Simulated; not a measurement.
Timings for C2HF2MgO: r²SCAN, CCSD(T) and more

C2HF2MgO has 7 atoms, and is taken here with a charge of +1 and with spin multiplicity 1. A run at the CCSD(T)/def2-SVP level (93 basis functions) finished in 9.6 s, on 2 threads of an Intel Xeon at 2.7 GHz. Every run below took under ten seconds.

Neighbour distances include: Mg–O 2.06 Å, Mg–C 2.16 to 2.40 Å, C–F 1.29 to 1.35 Å, C–O 1.24 Å. Single points, computed with an electronic-structure code. Each run used 2 threads of an Intel Xeon at 2.7 GHz.

Method   Basis                       Energy (hartree)  Correlation energy (hartree)  Wall time  Notes
MP2      def2-TZVPP (201 functions)  −550.76265        −1.21099                      5.1 s      6 frozen orbitals
CCSD(T)  def2-SVP (93 functions)     −549.90720        −0.86495                      9.6 s      6 frozen orbitals

No ratio is drawn from the two times, since the runs differ in settings.

Another geometry was used too. Neighbour distances include: Mg–O 2.13 Å, Mg–C 2.12 to 2.41 Å, C–F 1.30 to 1.34 Å, C–O 1.20 Å. Single point, computed with an electronic-structure code. Settings: def2-SVP (93 functions); no search from other starts. r²SCAN-D4 took 1.6 s on 2 threads of an Intel Xeon at 2.7 GHz. Result: energy −550.97423 hartree.

The CCSD(T)/def2-SVP run was launched with:
    dft run input.yaml --threads 2 --pin off --max-ram 4350MiB --events-out events.jsonl --progress --plain --runs-dir runs

Times are wall-clock times, each measured once on a host shared with other jobs, which makes it rough. The times of the program are those of a development build of December 2026. Unless noted, its times include a search for a lower state from other starts. The results hold for the settings shown, and need not be converged.
